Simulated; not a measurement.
# How long does BHLYP take for C3H3FO?

C3H3FO (SMILES FC1C=CO1) has 8 atoms, and is taken here as neutral and with spin multiplicity 3, which need not be its ground state. A run at the BHLYP-D3(BJ)-ATM/6-31++G** level (108 basis functions) needed 4.5 s, on 2 threads of an Arm Neoverse V1. Every run below took under a minute.

Neighbour distances: C–F 1.34 Å, C–O 1.38 to 1.45 Å, C–C 1.33 to 1.50 Å, C–H 1.08 to 1.09 Å. Single point with forces, run with an electronic-structure code. Settings: 6-31++G** (108 functions); unrestricted. BHLYP-D3(BJ)-ATM took 4.5 s on 2 threads of an Arm Neoverse V1. Result: energy −290.84402 hartree, dipole 2.63 D.

Another geometry was used too. Neighbour distances: C–F 1.14 Å, C–O 1.35 to 1.41 Å, C–C 1.32 to 1.64 Å, C–H 1.16 to 1.20 Å. The geometry need not be a minimum. Single point with forces, computed with an electronic-structure code. Settings: pcseg-2 (192 functions); unrestricted. LDA took 19 s on 2 threads of an Arm Neoverse V1. Result: energy −288.77527 hartree, dipole 1.07 D.

The BHLYP-D3(BJ)-ATM/6-31++G** run was launched with `dft run in.yaml --threads 2 --pin off --events-out ev --progress --plain --max-ram 4352MiB`.

Times are wall-clock times, each measured once on a shared host, where other jobs can slow it. The program was a development build of December 2026, and later builds may differ in speed. Unless noted, its times include a search for a lower state from other starts. Results belong to these settings; their convergence is not shown here.
